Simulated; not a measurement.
# CH3GeI at 2 levels of theory: results, times and hardware

CH3GeI (SMILES [CH2]=[GeH][I]) has 6 atoms, and is taken here as neutral and with spin multiplicity 3, which need not be its ground state. A run at the r²SCAN-D4/def2-SVP level (87 basis functions) finished in 5.4 s, on 1 thread of an Arm Neoverse V1. Every run below took under ten seconds.

Neighbour distances: Ge–I 2.57 Å, Ge–C 1.95 Å, Ge–H 1.60 Å, C–H 1.08 Å. Single points, computed with an electronic-structure code. Settings: unrestricted. Each one ran with 1 thread of an Arm Neoverse V1.
- r²SCAN-D4 (def2-SVP, 87 functions; no search from other starts; core potential): 5.4 s; energy −2414.35053 hartree
- HF (STO-3G, 53 functions): 1.1 s; energy −8941.55887 hartree

No ratio is drawn from the two times, since the runs differ in settings.

The r²SCAN-D4/def2-SVP run was launched with `dft run input.yaml --threads 1 --pin off --max-ram 2610MiB --events-out events.jsonl --progress --plain --runs-dir runs`.

Times are wall-clock times, each measured once on a shared host, where other jobs can slow it. The program was a development build of December 2026, and later builds may differ in speed. Unless noted, its times include a search for a lower state from other starts. The results hold for the settings shown, and need not be converged.
